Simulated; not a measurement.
# AlCl2 at 12 levels of theory: results, times and hardware

AlCl2 (SMILES [Cl][Al][Cl]) has 3 atoms, and is taken here as neutral and with spin multiplicity 4, which need not be its ground state. A run at the full CI/STO-3G level (27 basis functions) finished in 2.6 s, on 1 thread of an Arm Neoverse V2. Every run below took under five minutes.

Neighbour distances: Al–Cl 2.10 Å. Single points, computed with an electronic-structure code. Settings: STO-3G (27 functions); unrestricted. Hardware for each run: 1 thread of an Arm Neoverse V2.

| Method | Energy (hartree) | Correlation energy (hartree) | Wall time | Notes |
| --- | --- | --- | --- | --- |
| PBE | −1149.14809 | – | 9.3 s |  |
| revPBE | −1149.47738 | – | 10 s |  |
| r²SCAN | −1149.66684 | – | 51 s |  |
| HF | −1148.00994 | – | 1.4 s |  |
| B3LYP | −1149.68699 | – | 11 s |  |
| HSE06 | −1149.30110 | – | 18 s |  |
| PBE0 | −1149.32077 | – | 6.9 s |  |
| B2PLYP | −1149.23419 | – | 7.8 s | 15 frozen orbitals |
| MP2 | −1148.01924 | −0.00930 | 1.8 s | 15 frozen orbitals |
| CCSD(T) | −1148.02609 | −0.01615 | 1.9 s | 15 frozen orbitals |
| full CI | −1148.02923 | – | 2.6 s | 15 frozen orbitals |

No ratio to PBE is drawn for the higher levels, because of different settings or searches for a lower state. MP2 gives 58 % of the correlation energy of CCSD(T). The T1 diagnostic reaches 0.073, so coupled cluster is less dependable here than usual.

Neighbour distances: Al–Cl 2.10 Å. Single points, run with an electronic-structure code. Settings: unrestricted.

| Method | Basis | Energy (hartree) | Correlation energy (hartree) | Wall time | Hardware | Notes |
| --- | --- | --- | --- | --- | --- | --- |
| PBE | def2-QZVPP (210 functions) | −1162.28391 | – | 80 s | 1 thread, Arm Neoverse V2 |  |
| RPA@PBE | cc-pVDZ (54 functions) | −1161.33084 | −0.55284 | 12 s | 1 thread, Intel Xeon 6975P-C (Granite Rapids) | 15 frozen orbitals |

No ratio is drawn from the two times, since the runs differ in hardware and settings.

The full CI/STO-3G run was launched with `dft run input.yaml --threads 1 --pin off --max-ram 2610MiB --events-out events.jsonl --progress --plain --runs-dir runs`.

Times are wall-clock times, each measured once on a host shared with other jobs, which makes it rough. The times of the program are those of a development build of December 2026. Unless noted, its times include a search for a lower state from other starts. Results belong to these settings; their convergence is not shown here.
